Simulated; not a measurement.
What PBE and CCSD(T) cost for C4H16Hf2O8

C4H16Hf2O8 has 30 atoms, and is taken here as neutral and with spin multiplicity 1. A run at the CCSD(T)/def2-SVP level (300 basis functions) took 37 s, on one NVIDIA H100 GPU and 4 threads of an AMD EPYC 7R13 (Zen 3). Every run below took under a minute.

Neighbour distances include: Hf–Hf 3.59 Å, Hf–O 1.93 to 2.18 Å, C–O 1.38 to 1.41 Å, O–H 0.95 to 0.96 Å. Single points, run with an electronic-structure code. Settings: core potential. Each one ran with one NVIDIA H100 GPU and 4 threads of an AMD EPYC 7R13 (Zen 3).

Method     Basis                     Energy (hartree)  Dipole (D)  Wall time  Notes
LDA        def2-TZVPP                −854.75648        1.62        8.4 s      also forces
PBE-D4     def2-TZVPP                −859.97648        1.63        7.3 s      also forces
B97M-V     def2-TZVPP                −860.61668        1.75        9.8 s      also forces
r²SCAN-D4  def2-TZVPP                −860.44811        1.67        9.8 s      also forces
B3LYP-D4   def2-TZVPP                −860.86717        1.65        6.8 s      also forces
PBE0-D4    def2-TZVPP                −859.92510        1.67        8.6 s      also forces
ωB97M-V    def2-TZVPP                −860.36175        1.70        11 s       also forces
PBE-QIDH   def2-TZVPP                −859.66083        –           12 s
MP2        def2-TZVPP                −858.83758        –           6.9 s
CCSD(T)    def2-SVP (300 functions)  −857.29418        –           37 s

No ratio to PBE-D4/def2-TZVPP is drawn for the higher levels, because of different settings or a GPU on a shared host.

Times are wall-clock times, each measured once on a host shared with other jobs, which makes it rough. Other jobs may have used the GPU too. The program was a development build of December 2026, and later builds may differ in speed. Unless noted, its times include a search for a lower state from other starts. Results belong to these settings; their convergence is not shown here.
